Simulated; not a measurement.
# Timings for CH6AlBOSi: PBE and B3LYP

CH6AlBOSi (SMILES O=[CH][AlH][BH][SiH3]) has 11 atoms, and is taken here as neutral and with spin multiplicity 1. A geometry optimisation at the B3LYP-D4/def2-SVP level (108 basis functions) took 99 s, on 2 threads of an Arm Neoverse V2. Every run below took under five minutes.

Neighbour distances at the start include: Al–C 1.95 Å, B–Si 1.93 Å, Al–B 2.12 Å, C–O 1.16 Å. Geometry optimisations, computed with an electronic-structure code. Settings: def2-SVP (108 functions).
- PBE-D4: 24 s on 4 threads of an AMD EPYC 9R45 (Zen 5); energy −672.88519 hartree, dipole 1.48 D
- B3LYP-D4: 99 s on 2 threads of an Arm Neoverse V2; energy −673.41027 hartree, dipole 1.39 D

No cost ratio is given, since the runs differ in hardware and settings.

The B3LYP-D4 run was launched with `dft run input.yaml --threads 2 --pin off --max-ram 3072MiB --backend cpu --events-out ev --progress --plain --runs-dir out`.

Each time is the wall time of a single run on a shared host, where other jobs can slow it. The program was a development build of December 2026, and later builds may differ in speed. Unless noted, its times include a search for a lower state from other starts. Results belong to these settings; their convergence is not shown here.
